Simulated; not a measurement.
# Ti2H2 at 9 levels of theory: results, times and hardware

Ti2H2 has 4 atoms, and is taken here as neutral and with spin multiplicity 3, which need not be its ground state. A run at the RPA@PBE/def2-TZVP level (102 basis functions) took 94 s, on 4 threads of an Arm Neoverse V1, building on an earlier run. Every run below took under five minutes.

Neighbour distances: Ti–Ti 1.93 Å, Ti–H 1.76 Å. Single points, run with an electronic-structure code. Settings: unrestricted. Each one ran with 4 threads of an Arm Neoverse V1.

| Method | Basis | Energy (hartree) | Correlation energy (hartree) | Wall time | Notes |
| --- | --- | --- | --- | --- | --- |
| PBE-D4 | def2-TZVP (102 functions) | −1699.51021 | – | 2.0 min | no search from other starts; started from an earlier run |
| revPBE-D4 | def2-TZVP (102 functions) | −1699.76806 | – | 95 s | no search from other starts; started from an earlier run |
| r²SCAN-D4 | def2-TZVP (102 functions) | −1699.87623 | – | 30 s | no search from other starts; started from an earlier run |
| HF | STO-3G (38 functions) | −1680.31971 | – | 2.2 s | no search from other starts |
| HSE06-D4 | def2-TZVP (102 functions) | −1699.49700 | – | 17 s | no search from other starts; started from an earlier run |
| PBE0-D4 | def2-TZVP (102 functions) | −1699.51330 | – | 30 s | started from an earlier run |
| PBE-QIDH | def2-TZVP (102 functions) | −1699.20569 | – | 64 s | 10 frozen orbitals; no search from other starts; started from an earlier run |
| MP2 | def2-TZVP (102 functions) | −1698.39980 | −0.61063 | 30 s | 10 frozen orbitals; no search from other starts; started from an earlier run |
| RPA@PBE | def2-TZVP (102 functions) | −1698.82025 | −1.19519 | 94 s | 10 frozen orbitals; no search from other starts; started from an earlier run |

No ratio to PBE-D4/def2-TZVP is drawn for the higher levels, because of different settings or a start from an earlier run. ⟨S²⟩ of the unrestricted determinant reaches 3.36, against 2.00 for a pure spin state.

The RPA@PBE/def2-TZVP run was launched with `dft run in.yaml --threads 4 --pin off --events-out ev --progress --plain --max-ram 3916MiB`.

Times are wall-clock times, each measured once on a host shared with other jobs, which makes it rough. The program was a development build of December 2026, and later builds may differ in speed. Unless noted, its times include a search for a lower state from other starts. The results hold for the settings shown, and need not be converged.
